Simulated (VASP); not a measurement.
# B17PbN18: results and run times by method

The system is a supercell of composition B17PbN18 with a charge of −1 per cell. A run at the r²SCAN level (36 atoms, 3×3×3 k mesh) finished in 14 min in VASP, with 1 MPI rank on an Intel Xeon (Emerald Rapids).

Cell: 36 atoms, edges of 7.495, 7.495 and 6.636 Å, angles of 90°, 90° and 120°, 8.97 Å³ per atom. Single points with forces and stress, computed with VASP 6.6.1. Settings: a 3×3×3 k mesh; no spin polarisation.
- PBE (plane waves to 520 eV with PAW (B, N, Pb_d)): 6.5 min with 1 MPI rank on an AMD EPYC 7R13 (Zen 3); no gap, largest force 0.155 eV/Å
- r²SCAN (plane waves to 580 eV with PAW (B, N, Pb_d); also field gradients): 14 min with 1 MPI rank on an Intel Xeon (Emerald Rapids); no gap, largest force 0.344 eV/Å

No cost ratio is given, since the runs differ in hardware and settings. The time of r²SCAN includes a first step with PBE, which took 4.4 min.

Each step of the r²SCAN run was launched with `mpirun -np 1 vasp_std > vasp.out`.

Each time is the wall time of a single run on a host shared with other jobs, which makes it rough. The results hold for the settings shown, and need not be converged.
